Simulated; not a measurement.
# Timings for Si2H3O2Cl: r²SCAN, CCSD(T) and more

Si2H3O2Cl (SMILES O[SiH+]O[SiH]Cl) has 8 atoms, and is taken here with a charge of +1 and with spin multiplicity 2. A run at the CCSD(T)/def2-SVP level (97 basis functions) finished in 12 s, on 2 threads of an Intel Xeon Platinum 8375C (Ice Lake).

Neighbour distances: Si–Cl 2.05 Å, Si–O 1.57 to 1.74 Å, Si–H 1.46 to 1.48 Å, O–H 0.97 Å. Single points, run with an electronic-structure code. Settings: unrestricted. Each run used 2 threads of an Intel Xeon Platinum 8375C (Ice Lake).
- PBE0 (def2-TZVPD, 239 functions; also forces): 13 s; energy −1190.82592 hartree
- MP2 (def2-TZVPP, 230 functions; 17 frozen orbitals): 7.5 s; energy −1189.67835 hartree, correlation energy −0.84457 hartree
- CCSD(T) (def2-SVP, 97 functions; 17 frozen orbitals): 12 s; energy −1188.96447 hartree, correlation energy −0.70385 hartree

No ratio to PBE0/def2-TZVPD is drawn for MP2/def2-TZVPP or CCSD(T)/def2-SVP, since the runs differ in settings.

Another geometry was used too. Neighbour distances: Si–Cl 1.96 Å, Si–O 1.56 to 1.70 Å, Si–H 1.43 to 1.44 Å, O–H 0.96 Å. Single point, run with an electronic-structure code. Settings: def2-SVP (97 functions); unrestricted; no search from other starts. r²SCAN-D4 took 2.1 s on 2 threads of an Intel Xeon Platinum 8375C (Ice Lake). Result: energy −1190.65745 hartree.

The CCSD(T)/def2-SVP run was launched with `dft run input.yaml --threads 2 --pin off --max-ram 4350MiB --events-out events.jsonl --progress --plain --runs-dir runs`.

Times are wall-clock times, each measured once on a shared host, where other jobs can slow it. The times of the program are those of a development build of December 2026. Unless noted, its times include a search for a lower state from other starts. The results hold for the settings shown, and need not be converged.
